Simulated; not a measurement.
# How long does HSE06 take for Mo17S37?

The system is a supercell of composition Mo17S37 with a charge of −1 per cell. A run at the HSE06 level (54 atoms, 1×1×1 shifted k mesh) needed 86 s, on one NVIDIA H100 GPU and 2 threads of an AMD EPYC 7R13 (Zen 3), building on an earlier run. Every run below took under five minutes.

Cell: 54 atoms, edges of 9.367, 9.367 and 12.083 Å, angles of 90°, 90° and 120°, 17.00 Å³ per atom. Single points with forces, run with an electronic-structure code. Settings: a 1×1×1 shifted k mesh; spin-polarised; total moment held. Each run used one NVIDIA H100 GPU and 2 threads of an AMD EPYC 7R13 (Zen 3).

| Method | Basis | Gap (eV) | Largest force (eV/Å) | Net moment (μB) | Wall time | Notes |
| --- | --- | --- | --- | --- | --- | --- |
| PBE | PAW (an earlier set), 550 eV | 0.21 | 0.020 | 1.00 | 15 s |  |
| r²SCAN | PAW (an earlier set), 500 eV | 0.38 | 0.235 | 1.00 | 16 s |  |
| HSE06 | PAW (an earlier set), 420 eV | – | 0.597 | – | 86 s | started from an earlier run; also populations, field gradients and analysis of states |

No ratio to PBE is drawn for r²SCAN or HSE06, since the runs differ in settings. At one k point in this cell, the results of HSE06 may be off.

Times are wall-clock times, each measured once on a host shared with other jobs, which makes it rough. Other jobs may have used the GPU too. The times of the program are those of a development build of December 2026. With spin, its times can include a search for a lower state. Gaps lie between the cell's highest filled and lowest empty level on the k mesh. The 1×1×1 mesh is coarse, and a denser one would cost more. Results belong to these settings; their convergence is not shown here.
